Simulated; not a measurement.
# The cost of calculations on C3H8N2

C3H8N2 (SMILES NC1(N)CC1) has 13 atoms, and is taken here as neutral and with spin multiplicity 1. A run at the CCSD(T)/def2-TZVPP level (267 basis functions) finished in 3.4 min, on 4 threads of an Arm Neoverse V2. Every run below took under five minutes.

Neighbour distances: C–N 1.43 to 1.44 Å, C–C 1.49 to 1.51 Å, N–H 1.01 Å, C–H 1.08 Å. Single points, run with an electronic-structure code. Each one ran with 4 threads of an Arm Neoverse V2.

| Method | Basis | Energy (hartree) | Correlation energy (hartree) | HOMO–LUMO gap (eV) | Dipole (D) | Wall time | Notes |
| --- | --- | --- | --- | --- | --- | --- | --- |
| LDA | def2-TZVPP (267 functions) | −226.68862 | – | 5.34 | – | 1.2 s |  |
| BLYP-D4 | def2-TZVPP (267 functions) | −228.60576 | – | 5.22 | – | 2.0 s |  |
| B97M-V | def2-TZVPP (267 functions) | −228.67785 | – | 5.98 | – | 8.5 s |  |
| r²SCAN-D4 | def2-TZVPP (267 functions) | −228.55936 | – | 6.39 | 1.46 | 5.0 s | also forces |
| BHLYP-D4 | def2-TZVPP (267 functions) | −228.55748 | – | 9.51 | – | 2.9 s |  |
| HSE06-D4 | def2-TZVPP (267 functions) | −228.41778 | – | 6.82 | – | 3.0 s |  |
| PBE0-D4 | def2-TZVPP (267 functions) | −228.43147 | – | 7.60 | – | 2.7 s |  |
| PBE-QIDH | def2-TZVPP (267 functions) | −228.39178 | – | – | – | 6.0 s | 5 frozen orbitals |
| MP2 | def2-QZVPP (525 functions) | −228.21627 | −0.99757 | – | – | 27 s | 5 frozen orbitals |
| RPA@PBE | def2-TZVPP (267 functions) | −228.66788 | −1.50533 | – | – | 6.0 s | 5 frozen orbitals |
| CCSD(T) | def2-TZVPP (267 functions) | −228.21927 | −1.01140 | – | – | 3.4 min | 5 frozen orbitals |

At the same numerical settings on the same kind of machine, PBE-QIDH/def2-TZVPP took about 4.8 times as long as LDA/def2-TZVPP, RPA@PBE/def2-TZVPP about 4.8 times and CCSD(T)/def2-TZVPP about 160 times. No ratio to LDA/def2-TZVPP is drawn for r²SCAN-D4/def2-TZVPP or MP2/def2-QZVPP, since the runs differ in settings.

The CCSD(T)/def2-TZVPP run was launched with `dft run in.yaml --threads 4 --pin off --events-out ev --progress --plain --max-ram 10444MiB`.

Times are wall-clock times, each measured once on a shared host, where other jobs can slow it. The times of the program are those of a development build of December 2026. Unless noted, its times include a search for a lower state from other starts. The results hold for the settings shown, and need not be converged.
